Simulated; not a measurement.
# Mg31CuS32: results and run times by method

The system is a supercell of composition Mg31CuS32 with a charge of −1 per cell. A relaxation of the atoms at the HSE06 level (64 atoms, 1×1×1 shifted k mesh) needed 21 s, on one NVIDIA GB200 GPU and 8 threads of an Arm Neoverse V2.

Starting cell: 64 atoms, edges of 10.364 Å, angles of 90°, 17.39 Å³ per atom. Relaxation of the atoms, computed with an electronic-structure code. Further output: populations and analysis of states. Settings: plane waves to 420 eV with PAW; a 1×1×1 shifted k mesh; no spin polarisation; symmetry off. HSE06 took 21 s on one NVIDIA GB200 GPU and 8 threads of an Arm Neoverse V2. Result: gap 3.68 eV.

Another structure of this composition, at the start: 64 atoms, edges of 11.303 Å, angles of 90°, 22.56 Å³ per atom. Relaxation of the atoms, computed with an electronic-structure code. Further output: populations. Settings: plane waves to 420 eV with PAW; a 1×1×1 shifted k mesh; no spin polarisation; symmetry off. PBEsol took 4.1 s on one NVIDIA GB200 GPU and 8 threads of an Arm Neoverse V2. Result: gap 2.40 eV.

The HSE06 run was launched with `dft run in.yaml --threads 8 --pin off --max-ram 118750MiB --runs-dir r --events-out ev --progress --plain --backend cuda --devices 0, --max-vram 170GiB`.

Times are wall-clock times, each measured once on a shared host, where other jobs can slow it. Other jobs may have used the GPU too. The times of the program are those of a development build of December 2026. Gaps lie between the cell's highest filled and lowest empty level on the k mesh. Results belong to these settings; their convergence is not shown here.
